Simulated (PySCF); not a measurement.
# The cost of calculations on C4AuN4

C4AuN4 has 9 atoms, and is taken here with a charge of −1 and with spin multiplicity 1. A run at the PBE0 level (144 basis functions) took 10 s in PySCF, on 4 threads of an Intel Xeon at 2.7 GHz, building on an earlier run. Every run below took under a minute.

Neighbour distances: Au–N 1.99 Å, C–N 1.19 Å. Single points with forces, run with PySCF 2.14.0. Settings: Au def2-SVP with ECP60, N def2-SVP, C def2-SVP (144 functions); density fitting; started from an earlier run. Hardware for each run: 4 threads of an Intel Xeon at 2.7 GHz.
- revPBE: 9.9 s; energy −506.80168 hartree, HOMO–LUMO gap 2.92 eV
- TPSS: 18 s; energy −506.85317 hartree, HOMO–LUMO gap 3.13 eV
- HF: 4.7 s; energy −503.67795 hartree, HOMO–LUMO gap 13.31 eV
- PBE0: 10 s; energy −506.34774 hartree, HOMO–LUMO gap 5.11 eV

No ratio to revPBE is drawn for TPSS or PBE0, because of a start from an earlier run.

The PBE0 run was launched with `OMP_NUM_THREADS=4 python run.py`.

Times are wall-clock times, each measured once on a shared host, where other jobs can slow it. The results hold for the settings shown, and need not be converged.
